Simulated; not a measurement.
# What PBE and CCSD(T) cost for C2H7BFNS

C2H7BFNS (SMILES CSCB(N)F) has 13 atoms, and is taken here as neutral and with spin multiplicity 1. A run at the CCSD(T)/def2-TZVPP level (295 basis functions) needed 4.2 s, on one NVIDIA H100 GPU and 2 threads of an AMD EPYC 7R13 (Zen 3). Every run below took under ten seconds.

Neighbour distances include: C–S 1.80 Å, B–F 1.34 Å, B–N 1.39 Å, B–C 1.58 Å. Single points, computed with an electronic-structure code. Each run used one NVIDIA H100 GPU and 2 threads of an AMD EPYC 7R13 (Zen 3).

| Method | Basis | Energy (hartree) | Correlation energy (hartree) | HOMO–LUMO gap (eV) | Dipole (D) | Wall time | Notes |
| --- | --- | --- | --- | --- | --- | --- | --- |
| PBE-D4 | def2-TZVPP (295 functions) | −657.82607 | – | 4.95 | 1.34 | 2.1 s | also forces |
| r²SCAN-D4 | def2-TZVPP (295 functions) | −658.14171 | – | 5.61 | 1.38 | 2.3 s | also forces |
| B3LYP-D4 | def2-TZVPP (295 functions) | −658.34816 | – | 6.53 | 1.41 | 3.5 s | also forces |
| PBE0-D4 | def2-TZVPP (295 functions) | −657.88215 | – | 7.06 | – | 2.3 s |  |
| ωB97X-V | def2-TZVPP (295 functions) | −658.16564 | – | 11.31 | – | 4.6 s |  |
| B2PLYP | def2-TZVPP (295 functions) | −657.98051 | – | – | – | 3.8 s | 10 frozen orbitals |
| MP2 | def2-QZVPP (565 functions) | −657.34777 | −1.16653 | – | – | 3.4 s | 10 frozen orbitals |
| CCSD(T) | def2-TZVPP (295 functions) | −657.33269 | −1.17477 | – | – | 4.2 s | 10 frozen orbitals |

No ratio to PBE-D4/def2-TZVPP is drawn for the higher levels, because of different settings or a GPU on a shared host.

The CCSD(T)/def2-TZVPP run was launched with `dft run in.yaml --threads 2 --pin off --events-out ev --progress --plain --max-ram 22528MiB --backend cuda --devices 0, --max-vram 18GiB`.

Each time is the wall time of a single run on a host shared with other jobs, which makes it rough. Other jobs may have used the GPU too. The program was a development build of December 2026, and later builds may differ in speed. Unless noted, its times include a search for a lower state from other starts. Results belong to these settings; their convergence is not shown here.
